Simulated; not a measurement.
# C2H4FSi: results and run times by method

C2H4FSi has 8 atoms, and is taken here with a charge of +1 and with spin multiplicity 1. A run at the CCSD(T)/def2-TZVPP level (191 basis functions) needed 49 s, on 2 threads of an Arm Neoverse V1.

Neighbour distances include: Si–F 1.94 Å, Si–C 1.75 Å, C–C 1.36 Å, Si–H 1.46 Å. Single points, run with an electronic-structure code. Settings: def2-TZVPP (191 functions). Each one ran with 2 threads of an Arm Neoverse V1.

| Method | Energy (hartree) | Correlation energy (hartree) | HOMO–LUMO gap (eV) | Wall time | Notes |
| --- | --- | --- | --- | --- | --- |
| PBE-D4 | −467.33119 | – | – | 1.9 s |  |
| r²SCAN-D4 | −467.56050 | – | – | 4.3 s |  |
| B3LYP-D4 | −467.70510 | – | – | 3.8 s |  |
| PBE0-D4 | −467.36524 | – | 7.53 | 3.7 s |  |
| ωB97M-V | −467.59690 | – | – | 8.5 s |  |
| CCSD(T) | −466.90691 | −0.72421 | – | 49 s | 8 frozen orbitals |

With matching settings and hardware, r²SCAN-D4 took about 2.3 times as long as PBE-D4, ωB97M-V about 4.5 times and CCSD(T) about 26 times.

The CCSD(T) run was launched with `dft run in.yaml --threads 2 --pin off --events-out ev --progress --plain --max-ram 4352MiB`.

Each time is the wall time of a single run on a host shared with other jobs, which makes it rough. The program was a development build of December 2026, and later builds may differ in speed. Unless noted, its times include a search for a lower state from other starts. The results hold for the settings shown, and need not be converged.
